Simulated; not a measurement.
# C3H10BN3 at 3 levels of theory: results, times and hardware

C3H10BN3 (SMILES CNB1NCCN1) has 17 atoms, and is taken here as neutral and with spin multiplicity 1. A run at the CCSD(T)/def2-SVP level (148 basis functions) took 30 s, on 4 threads of an Arm Neoverse V2. Every run below took under a minute.

Neighbour distances include: C–N 1.44 to 1.46 Å, C–C 1.54 Å, B–N 1.42 to 1.44 Å, N–H 1.01 Å. Single points, computed with an electronic-structure code. Each run used 4 threads of an Arm Neoverse V2.

| Method | Basis | Energy (hartree) | Correlation energy (hartree) | Wall time | Notes |
| --- | --- | --- | --- | --- | --- |
| MP2 | def2-TZVPP (357 functions) | −308.91441 | −1.23519 | 7.8 s | 7 frozen orbitals |
| CCSD(T) | def2-SVP (148 functions) | −308.43777 | −1.10131 | 30 s | 7 frozen orbitals |

No ratio is drawn from the two times, since the runs differ in settings.

Another geometry was used too. Neighbour distances include: C–N 1.44 to 1.45 Å, C–C 1.54 Å, B–N 1.41 to 1.42 Å, N–H 1.00 to 1.01 Å. Single point, computed with an electronic-structure code. Settings: def2-SVP (148 functions); no search from other starts. r²SCAN-D4 took 1.6 s on 4 threads of an Arm Neoverse V2. Result: energy −309.13181 hartree.

The CCSD(T)/def2-SVP run was launched with `dft run input.yaml --threads 4 --pin off --max-ram 7830MiB --events-out events.jsonl --progress --plain --runs-dir runs`.

Each time is the wall time of a single run on a host shared with other jobs, which makes it rough. The times of the program are those of a development build of December 2026. Unless noted, its times include a search for a lower state from other starts. The results hold for the settings shown, and need not be converged.
